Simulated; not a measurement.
# The cost of calculations on MgNHS

MgNHS has 4 atoms, and is taken here as neutral and with spin multiplicity 1. A run at the r²SCAN-D4/def2-SVP level (55 basis functions) finished in 2.9 s, on 1 thread of an Intel Xeon at 2.5 GHz (Skylake/Cascade Lake). Every run below took under ten seconds.

Neighbour distances: N–S 1.63 Å, Mg–N 2.03 Å, N–H 1.03 Å. Single points, run with an electronic-structure code. Hardware for each run: 1 thread of an Intel Xeon at 2.5 GHz (Skylake/Cascade Lake).
- r²SCAN-D4 (def2-SVP, 55 functions; no search from other starts): 2.9 s; energy −653.23514 hartree
- HF (STO-3G, 24 functions): 0.33 s; energy −644.44053 hartree

No cost ratio is given, since the runs differ in settings.

The r²SCAN-D4/def2-SVP run was launched with `dft run input.yaml --threads 1 --pin off --max-ram 2610MiB --events-out events.jsonl --progress --plain --runs-dir runs`.

Each time is the wall time of a single run on a host shared with other jobs, which makes it rough. The program was a development build of December 2026, and later builds may differ in speed. Unless noted, its times include a search for a lower state from other starts. Results belong to these settings; their convergence is not shown here.
